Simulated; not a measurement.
# What PBE and CCSD(T) cost for Be9

Be9 has 9 atoms, and is taken here as neutral and with spin multiplicity 1. A run at the CCSD(T)/def2-TZVPP level (171 basis functions) needed 72 s, on 4 threads of an Arm Neoverse V2, building on an earlier run.

Neighbour distances: Be–Be 2.10 to 2.23 Å. Single points, run with an electronic-structure code. Settings: no search from other starts; started from an earlier run. Hardware for each run: 4 threads of an Arm Neoverse V2.

| Method | Basis | Energy (hartree) | Correlation energy (hartree) | HOMO–LUMO gap (eV) | Wall time | Notes |
| --- | --- | --- | --- | --- | --- | --- |
| LDA | def2-TZVP (171 functions) | −130.73912 | – | 0.07 | 1.1 s |  |
| PBE | def2-TZVP (171 functions) | −132.29798 | – | 0.13 | 1.7 s |  |
| B97M-V | def2-TZVP (171 functions) | −132.79841 | – | 0.31 | 7.5 s |  |
| r²SCAN | def2-TZVP (171 functions) | −132.48018 | – | 0.25 | 3.2 s |  |
| HF | def2-TZVP (171 functions) | −131.47919 | – | 5.64 | 0.75 s |  |
| B3LYP | def2-TZVP (171 functions) | −132.57279 | – | 1.36 | 2.3 s |  |
| BHLYP | def2-TZVP (171 functions) | −132.46164 | – | 3.00 | 2.5 s |  |
| r²SCANh | def2-TZVP (171 functions) | −132.47489 | – | 0.78 | 4.1 s |  |
| MP2 | def2-TZVP (171 functions) | −132.16694 | −0.68775 | – | 2.0 s | no frozen orbitals |
| RPA@PBE | def2-TZVP (171 functions) | −132.72239 | −1.29321 | – | 6.0 s | no frozen orbitals |
| CCSD(T) | def2-TZVPP (171 functions) | −132.26666 | −0.78747 | – | 72 s | no frozen orbitals |

No ratio to PBE/def2-TZVP is drawn for the higher levels, because of different settings or a start from an earlier run. The T1 diagnostic reaches 0.050, so coupled cluster is less dependable here than usual.

The CCSD(T)/def2-TZVPP run was launched with `dft run in.yaml --threads 4 --pin off --events-out ev --progress --plain --max-ram 3916MiB`.

Each time is the wall time of a single run on a host shared with other jobs, which makes it rough. The times of the program are those of a development build of December 2026. Results belong to these settings; their convergence is not shown here.
